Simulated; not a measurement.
# C2H5F3Ti at 3 levels of theory: results, times and hardware

C2H5F3Ti has 11 atoms, and is taken here with a charge of −1 and with spin multiplicity 2. A run at the PBE0-D4/def2-TZVPD level (287 basis functions) finished in 76 s, on 4 threads of an Arm Neoverse V2.

Neighbour distances: Ti–F 1.74 Å, Ti–C 2.03 to 2.93 Å, C–C 1.52 Å, C–H 1.10 to 1.11 Å. Single points, run with an electronic-structure code. Settings: def2-TZVPD (287 functions); unrestricted; no search from other starts. Each run used 4 threads of an Arm Neoverse V2.

| Method | Energy (hartree) | Wall time | Notes |
| --- | --- | --- | --- |
| PBE-D4 | −1228.02297 | 24 s | started from an earlier run |
| HF | −1225.76883 | 31 s | started from an earlier run |
| PBE0-D4 | −1228.04033 | 76 s |  |

No ratio to PBE-D4 is drawn for PBE0-D4, since the runs differ in settings. The highest filled level lies above zero in at least one run, where the extra charge is then held only by the finite basis.

The PBE0-D4 run was launched with `dft run in.yaml --threads 4 --pin off --events-out ev --progress --plain --max-ram 4787MiB`.

Times are wall-clock times, each measured once on a host shared with other jobs, which makes it rough. The times of the program are those of a development build of December 2026. Results belong to these settings; their convergence is not shown here.
